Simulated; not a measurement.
# What HF and r²SCAN cost for AlSnGeH5F

AlSnGeH5F has 9 atoms, and is taken here with a charge of +1 and with spin multiplicity 1. A run at the r²SCAN-D4/def2-SVP level (115 basis functions) took 2.8 s, on 2 threads of an Arm Neoverse V2. Every run below took under ten seconds.

Neighbour distances: Sn–Ge 2.70 Å, Al–F 1.62 Å, Ge–H 1.55 to 1.72 Å, Al–H 1.58 Å. No bond of normal length joins AlH2F and SnGeH3, which come within 3.12 Å. Single points, run with an electronic-structure code. Hardware for each run: 2 threads of an Arm Neoverse V2.
- r²SCAN-D4 (def2-SVP, 115 functions; no search from other starts; core potential): 2.8 s; energy −2635.89538 hartree, HOMO–LUMO gap 2.70 eV
- HF (STO-3G, 64 functions): 0.64 s; energy −8354.72644 hartree

No cost ratio is given, since the runs differ in settings.

The r²SCAN-D4/def2-SVP run was launched with `dft run input.yaml --threads 2 --pin off --max-ram 4350MiB --events-out events.jsonl --progress --plain --runs-dir runs`.

Each time is the wall time of a single run on a shared host, where other jobs can slow it. The times of the program are those of a development build of December 2026. Unless noted, its times include a search for a lower state from other starts. The results hold for the settings shown, and need not be converged.
